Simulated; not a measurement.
# The cost of calculations on C2H5BCl

C2H5BCl has 9 atoms, and is taken here with a charge of +1 and with spin multiplicity 1. A run at the CCSD(T)/def2-TZVPP level (205 basis functions) needed 46 s, on 2 threads of an AMD EPYC 7B13 (Zen 3).

Neighbour distances include: B–Cl 1.91 Å, C–C 1.35 Å, B–C 1.48 Å, Cl–H 1.30 Å. Single points, run with an electronic-structure code. Settings: def2-TZVPP (205 functions). Hardware for each run: 2 threads of an AMD EPYC 7B13 (Zen 3).

| Method | Energy (hartree) | Correlation energy (hartree) | HOMO–LUMO gap (eV) | Wall time | Notes |
| --- | --- | --- | --- | --- | --- |
| PBE-D4 | −563.65651 | – | – | 1.7 s |  |
| r²SCAN-D4 | −563.89563 | – | – | 3.3 s |  |
| B3LYP-D4 | −564.02800 | – | – | 2.4 s |  |
| PBE0-D4 | −563.70962 | – | 6.08 | 2.4 s |  |
| ωB97M-V | −563.91216 | – | – | 6.5 s |  |
| CCSD(T) | −563.25991 | −0.67831 | – | 46 s | 8 frozen orbitals |

On like hardware and at like settings, r²SCAN-D4 took about 2.0 times as long as PBE-D4, ωB97M-V about 3.9 times and CCSD(T) about 27 times.

The CCSD(T) run was launched with `dft run in.yaml --threads 2 --pin off --events-out ev --progress --plain --max-ram 4352MiB`.

Each time is the wall time of a single run on a shared host, where other jobs can slow it. The program was a development build of December 2026, and later builds may differ in speed. Unless noted, its times include a search for a lower state from other starts. The results hold for the settings shown, and need not be converged.
